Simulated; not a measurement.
# What PBE and r²SCAN cost for TlSn

The system is a crystal of composition TlSn. A run at the r²SCAN level (4 atoms, 10×8×6 k mesh) needed 2.7 min, on 1 thread of an Intel Xeon at 2.7 GHz. Every run below took under five minutes.

Cell: 4 atoms, space group Pmmn, edges of 3.578, 4.349 and 7.826 Å, angles of 90°, 30.44 Å³ per atom. Single points with forces, stress, bands on a path, DOS, Bader charges, populations and fields on a grid, computed with an electronic-structure code. Settings: a 10×8×6 k mesh; no spin polarisation. Each run used 1 thread of an Intel Xeon at 2.7 GHz.

| Method | Basis | Gap (eV) | Pressure (GPa) | Largest force (eV/Å) | Wall time |
| --- | --- | --- | --- | --- | --- |
| PBE | PAW, 420 eV | none | 0.0 | 0.004 | 93 s |
| r²SCAN | PAW, 500 eV | none | −1.0 | 0.109 | 2.7 min |

No ratio is drawn from the two times, since the runs differ in settings.

The r²SCAN run was launched with `dft run input.yaml --threads 1 --pin off --max-ram 2560MiB --backend cpu --events-out ev --progress --plain --runs-dir out`.

Times are wall-clock times, each measured once on a host shared with other jobs, which makes it rough. The program was a development build of December 2026, and later builds may differ in speed. Results belong to these settings; their convergence is not shown here.
